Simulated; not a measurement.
# La4O6: results and run times by method

La4O6 has 10 atoms, and is taken here as neutral and with spin multiplicity 3, which need not be its ground state. A run at the PBE-QIDH/def2-TZVP level (346 basis functions) needed 2.2 min, on 4 threads of an Arm Neoverse V1, building on an earlier run. Every run below took under ten minutes.

Neighbour distances: La–La 3.62 to 4.46 Å, La–O 2.20 to 2.45 Å. Single points, run with an electronic-structure code. Settings: def2-TZVP (346 functions); unrestricted; no search from other starts; core potential; started from an earlier run. Hardware for each run: 4 threads of an Arm Neoverse V1.

| Method | Energy (hartree) | Wall time | Notes |
| --- | --- | --- | --- |
| PBE-D4 | −578.09115 | 39 s |  |
| r²SCAN-D4 | −578.30176 | 3.5 min |  |
| PBE0-D4 | −577.92930 | 4.3 min |  |
| r²SCANh-D4 | −578.20249 | 5.9 min |  |
| PBE-QIDH | −577.55553 | 2.2 min | 6 frozen orbitals |

No ratio to PBE-D4 is drawn for the higher levels, because of a start from an earlier run.

The PBE-QIDH run was launched with `dft run in.yaml --threads 4 --pin off --events-out ev --progress --plain --max-ram 6963MiB`.

Each time is the wall time of a single run on a shared host, where other jobs can slow it. The times of the program are those of a development build of December 2026. Results belong to these settings; their convergence is not shown here.
